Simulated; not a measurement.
The cost of calculations on Si18N24H

The system is a supercell of composition Si18N24H with a charge of +1 per cell. A run at the HSE06 level (43 atoms, 1×1×1 shifted k mesh) needed 10 s, on one NVIDIA H100 GPU and 5 threads of an AMD EPYC 7R13 (Zen 3), building on an earlier run.

Cell: 43 atoms, edges of 7.663, 7.663 and 8.778 Å, angles of 90°, 90° and 120°, 10.38 Å³ per atom. Single points with forces, computed with an electronic-structure code. Settings: no spin polarisation. Hardware for each run: one NVIDIA H100 GPU and 5 threads of an AMD EPYC 7R13 (Zen 3).

Method  Basis                         k mesh         Gap (eV)  Largest force (eV/Å)  Wall time  Notes
PBE     PAW (an earlier set), 420 eV  2×2×2 shifted  4.73      0.178                 5.6 s      started from an earlier run; also populations and analysis of states
r²SCAN  PAW (an earlier set), 500 eV  1×1×1 shifted  5.69      0.273                 5.3 s
HSE06   PAW (an earlier set), 420 eV  1×1×1 shifted  6.57      0.346                 10 s       started from an earlier run; also populations and analysis of states

No ratio to PBE is drawn for r²SCAN or HSE06, since the runs differ in settings.

Times are wall-clock times, each measured once on a shared host, where other jobs can slow it. Other jobs may have used the GPU too. The times of the program are those of a development build of December 2026. Gaps lie between the cell's highest filled and lowest empty level on the k mesh. The 1×1×1 mesh is coarse, and a denser one would cost more. Results belong to these settings; their convergence is not shown here.
